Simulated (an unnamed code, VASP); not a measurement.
# The cost of calculations on Tl2SnS4

The system is a crystal of composition Tl2SnS4. A relaxation of cell and atoms at the r²SCAN+rVV10 level (7 atoms, 4×4×6 k mesh) finished in 75 min in VASP, with 1 MPI rank on an AMD EPYC (Zen 5).

Starting cell: 7 atoms, space group P4/mmm, edges of 6.885, 6.885 and 3.637 Å, angles of 90°, 24.63 Å³ per atom. Relaxation of cell and atoms, computed with VASP 6.6.1. Settings: plane waves to 550 eV with PAW (S, Sn_d, Tl_d); a 4×4×6 k mesh; no spin polarisation. r²SCAN+rVV10 took 75 min with 1 MPI rank on an AMD EPYC (Zen 5). Result: relaxed volume 25.39 Å³/atom, no gap.

The time of r²SCAN+rVV10 includes a first relaxation with PBE, which took 17 min.

Starting cell: 7 atoms, edges of 6.849, 6.875 and 3.650 Å, angles of 89.9°, 91.3° and 90.1°, 24.55 Å³ per atom. Relaxation of cell and atoms, run with the unnamed code. Settings: plane waves to 420 eV with PAW; a 4×4×6 k mesh; no spin polarisation; PBEsol. Result: relaxed volume 27.41 Å³/atom, gap 0.38 eV.

Each step of the r²SCAN+rVV10 run was launched with `mpirun -np 1 vasp_std > vasp.out`.

Each time is the wall time of a single run on a host shared with other jobs, which makes it rough. The unnamed code was a development build of December 2026. Gaps are read on the k mesh, which can miss the band edges. The results hold for the settings shown, and need not be converged.
